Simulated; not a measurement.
# What HF and r²SCAN cost for NaSiHSO

NaSiHSO has 5 atoms, and is taken here as neutral and with spin multiplicity 1. A run at the r²SCAN-D4/def2-SVP level (70 basis functions) needed 4.5 s, on 1 thread of an Intel Xeon at 2.5 GHz (Skylake/Cascade Lake). Every run below took under ten seconds.

Neighbour distances include: Si–S 1.97 Å, Na–Si 3.23 Å, Si–O 1.50 Å, Na–O 2.20 Å. Single points, computed with an electronic-structure code. Each run used 1 thread of an Intel Xeon at 2.5 GHz (Skylake/Cascade Lake).

| Method | Basis | Energy (hartree) | Wall time | Notes |
| --- | --- | --- | --- | --- |
| r²SCAN-D4 | def2-SVP (70 functions) | −925.32510 | 4.5 s | no search from other starts |
| HF | STO-3G (33 functions) | −912.87183 | 0.64 s |  |

No cost ratio is given, since the runs differ in settings.

The r²SCAN-D4/def2-SVP run was launched with `dft run input.yaml --threads 1 --pin off --max-ram 2610MiB --events-out events.jsonl --progress --plain --runs-dir runs`.

Each time is the wall time of a single run on a shared host, where other jobs can slow it. The program was a development build of December 2026, and later builds may differ in speed. Unless noted, its times include a search for a lower state from other starts. The results hold for the settings shown, and need not be converged.
